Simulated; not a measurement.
# Timings for HfSi4: PBE, PBE0 and more

HfSi4 has 5 atoms, and is taken here as neutral and with spin multiplicity 3, which need not be its ground state. A run at the PBE0-D4/def2-TZVP level (188 basis functions) finished in 9.0 s, on 4 threads of an Arm Neoverse V2, building on an earlier run. Every run below took under a minute.

Neighbour distances: Hf–Si 2.60 to 2.62 Å, Si–Si 2.35 to 2.45 Å. Single points, run with an electronic-structure code. Settings: def2-TZVP (188 functions); unrestricted; no search from other starts; core potential; started from an earlier run. Hardware for each run: 4 threads of an Arm Neoverse V2.
- PBE-D4: 6.0 s; energy −1205.38809 hartree
- r²SCAN-D4: 14 s; energy −1205.84182 hartree
- PBE0-D4: 9.0 s; energy −1205.43488 hartree
- r²SCANh-D4: 16 s; energy −1205.81330 hartree
- ωB97X-V: 53 s; energy −1205.65034 hartree

No ratio to PBE-D4 is drawn for the higher levels, because of a start from an earlier run.

The PBE0-D4 run was launched with `dft run in.yaml --threads 4 --pin off --events-out ev --progress --plain --max-ram 4787MiB`.

Each time is the wall time of a single run on a host shared with other jobs, which makes it rough. The times of the program are those of a development build of December 2026. Results belong to these settings; their convergence is not shown here.
